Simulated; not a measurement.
# Timings for C3H3F3O3: r²SCAN, CCSD(T) and more

C3H3F3O3 (SMILES COC(=O)OC(F)(F)F) has 12 atoms, and is taken here as neutral and with spin multiplicity 1. A run at the CCSD(T)/def2-SVP level (141 basis functions) finished in 55 s, on 4 threads of an Arm Neoverse V1.

Neighbour distances: C–F 1.34 Å, C–O 1.21 to 1.44 Å, C–H 1.10 to 1.11 Å. Single points, computed with an electronic-structure code. Hardware for each run: 4 threads of an Arm Neoverse V1.
- MP2 (def2-TZVPP, 321 functions; 9 frozen orbitals): 9.6 s; energy −640.46902 hartree, correlation energy −1.91102 hartree
- CCSD(T) (def2-SVP, 141 functions; 9 frozen orbitals): 55 s; energy −639.33209 hartree, correlation energy −1.55366 hartree

No ratio is drawn from the two times, since the runs differ in settings.

Another geometry was used too. Neighbour distances: C–F 1.33 Å, C–O 1.18 to 1.43 Å, C–H 1.09 Å. Single point, computed with an electronic-structure code. Settings: def2-SVP (141 functions); no search from other starts. r²SCAN-D4 took 2.0 s on 4 threads of an Arm Neoverse V1. Result: energy −640.56926 hartree.

The CCSD(T)/def2-SVP run was launched with `dft run input.yaml --threads 4 --pin off --max-ram 7830MiB --events-out events.jsonl --progress --plain --runs-dir runs`.

Each time is the wall time of a single run on a shared host, where other jobs can slow it. The times of the program are those of a development build of December 2026. Unless noted, its times include a search for a lower state from other starts. The results hold for the settings shown, and need not be converged.
